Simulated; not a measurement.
# Timings for SnSiS2: HF and r²SCAN

SnSiS2 (SMILES S=[Si]=[Sn]=[S]) has 4 atoms, and is taken here as neutral and with spin multiplicity 1. A run at the r²SCAN-D4/def2-SVP level (80 basis functions) finished in 1.6 s, on 2 threads of an Arm Neoverse V1.

Neighbour distances: Sn–S 2.25 Å, Sn–Si 2.70 Å, Si–S 2.00 Å. Single points, run with an electronic-structure code. Each one ran with 2 threads of an Arm Neoverse V1.
- r²SCAN-D4 (def2-SVP, 80 functions; no search from other starts; core potential): 1.6 s; energy −1299.88308 hartree
- HF (STO-3G, 54 functions): 1.2 s; energy −7035.18416 hartree

No ratio is drawn from the two times, since the runs differ in settings.

The r²SCAN-D4/def2-SVP run was launched with `dft run input.yaml --threads 2 --pin off --max-ram 4350MiB --events-out events.jsonl --progress --plain --runs-dir runs`.

Times are wall-clock times, each measured once on a host shared with other jobs, which makes it rough. The times of the program are those of a development build of December 2026. Unless noted, its times include a search for a lower state from other starts. Results belong to these settings; their convergence is not shown here.
